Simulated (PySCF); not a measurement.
# The cost of calculations on NdH6O3

NdH6O3 has 10 atoms, and is taken here with a charge of +2 and with spin multiplicity 1. A run at the CAM-B3LYP level (103 basis functions) finished in 7.1 s in PySCF, on 2 threads of an Arm Neoverse V1, building on an earlier run. Every run below took under ten seconds.

Neighbour distances: Nd–O 2.54 Å, O–H 0.97 Å. Single points with forces, computed with PySCF 2.14.0. Settings: Nd lcecp-0-SVP with ECP50, O def2-SVP, H def2-SVP (103 functions); density fitting; 4 f electrons in the core, outside the multiplicity; started from an earlier run. Hardware for each run: 2 threads of an Arm Neoverse V1.
- BP86: 5.9 s; energy −256.49929 hartree, HOMO–LUMO gap 6.74 eV
- CAM-B3LYP: 7.1 s; energy −256.34257 hartree, HOMO–LUMO gap 11.29 eV

No cost ratio is given, because of a start from an earlier run.

The CAM-B3LYP run was launched with `OMP_NUM_THREADS=2 python run.py`.

Times are wall-clock times, each measured once on a shared host, where other jobs can slow it. Results belong to these settings; their convergence is not shown here.
